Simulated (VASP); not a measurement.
# Cd3Pb4Te: results and run times by method

The system is a crystal of composition Cd3Pb4Te. A run at the r²SCAN level (8 atoms, 6×6×6 k mesh) took 17 min in VASP, with 1 MPI rank on an Intel Xeon (Emerald Rapids).

Cell: 8 atoms, space group P6mm, edges of 6.725, 6.725 and 6.256 Å, angles of 90°, 90° and 120°, 30.63 Å³ per atom. Single points with forces and stress, run with VASP 6.6.1. Settings: a 6×6×6 k mesh; no spin polarisation.

| Method | Basis | Gap (eV) | Pressure (GPa) | Largest force (eV/Å) | Wall time | Hardware | Notes |
| --- | --- | --- | --- | --- | --- | --- | --- |
| PBE | PAW (Cd, Pb_d, Te), 500 eV | none | 0.0 | 0.004 | 5.8 min | 1 MPI rank, Intel Xeon |  |
| r²SCAN | PAW (Cd, Pb_d, Te), 550 eV | none | −1.2 | 0.097 | 17 min | 1 MPI rank, Intel Xeon (Emerald Rapids) | also fields on a grid |

No ratio is drawn from the two times, since the runs differ in hardware and settings. The time of r²SCAN includes a first step with PBE, which took 4.3 min.

Each step of the r²SCAN run was launched with `mpirun -np 1 vasp_std > vasp.out`.

Each time is the wall time of a single run on a host shared with other jobs, which makes it rough. The results hold for the settings shown, and need not be converged.
